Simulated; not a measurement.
# How long does PBE0 take for CH6BNaSe?

CH6BNaSe has 10 atoms, and is taken here as neutral and with spin multiplicity 3, which need not be its ground state. A run at the PBE0/def2-TZVPD level (220 basis functions) took 20 s, on 2 threads of an Arm Neoverse V2. Every run below took under a minute.

Neighbour distances include: Na–Se 2.72 Å, B–Se 2.15 Å, Na–C 2.81 Å, Na–B 2.53 Å. Single point, run with an electronic-structure code. Settings: def2-TZVPD (220 functions); unrestricted. PBE0 took 20 s on 2 threads of an Arm Neoverse V2. Result: energy −2629.87288 hartree.

Another geometry was used too. Neighbour distances include: Na–Se 2.66 Å, B–Se 2.23 Å, Na–C 2.82 Å, Na–B 2.47 Å. Single point, run with an electronic-structure code. Settings: def2-SVP (105 functions); unrestricted; no search from other starts. r²SCAN-D4 took 4.2 s on 2 threads of an Arm Neoverse V2. Result: energy −2629.83551 hartree.

The PBE0/def2-TZVPD run was launched with `dft run input.yaml --threads 2 --pin off --max-ram 4350MiB --events-out events.jsonl --progress --plain --runs-dir runs`.

Each time is the wall time of a single run on a shared host, where other jobs can slow it. The program was a development build of December 2026, and later builds may differ in speed. Unless noted, its times include a search for a lower state from other starts. Results belong to these settings; their convergence is not shown here.
